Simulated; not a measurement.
# How long does RPA@PBE take for Cd6O6?

Cd6O6 has 12 atoms, and is taken here as neutral and with spin multiplicity 1. A run at the RPA@PBE/def2-TZVP level (426 basis functions) finished in 7.5 s, on one NVIDIA H100 GPU and 2 threads of an AMD EPYC 7R13 (Zen 3), building on an earlier run. Every run below took under ten seconds.

Neighbour distances: Cd–Cd 3.33 Å, Cd–O 1.96 Å. Single points, computed with an electronic-structure code. Settings: def2-TZVP (426 functions); no search from other starts; core potential. Each run used one NVIDIA H100 GPU and 2 threads of an AMD EPYC 7R13 (Zen 3).

| Method | Energy (hartree) | Correlation energy (hartree) | HOMO–LUMO gap (eV) | Wall time | Notes |
| --- | --- | --- | --- | --- | --- |
| LDA | −1453.32541 | – | 2.28 | 6.0 s | density fitting; started from an earlier run |
| PBE-D4 | −1457.79244 | – | 2.30 | 5.5 s | density fitting; started from an earlier run |
| r²SCAN-D4 | −1458.33883 | – | 2.69 | 7.5 s | density fitting; started from an earlier run; also forces |
| PBE0-D4 | −1457.65834 | – | 4.51 | 7.5 s | density fitting; started from an earlier run |
| B2PLYP | −1457.06260 | – | – | 6.0 s | 6 frozen orbitals; density fitting; started from an earlier run |
| MP2 | −1454.07402 | −3.59575 | – | 8.0 s | 30 frozen orbitals; density fitting; also forces |
| RPA@PBE | −1456.36593 | −6.14233 | – | 7.5 s | 6 frozen orbitals; started from an earlier run |

No ratio to PBE-D4 is drawn for the higher levels, because of different settings or a start from an earlier run.

The RPA@PBE run was launched with `dft run in.yaml --threads 2 --pin off --events-out ev --progress --plain --max-ram 32768MiB --backend cuda --devices 0, --max-vram 18GiB`.

Each time is the wall time of a single run on a shared host, where other jobs can slow it. Other jobs may have used the GPU too. The program was a development build of December 2026, and later builds may differ in speed. The results hold for the settings shown, and need not be converged.
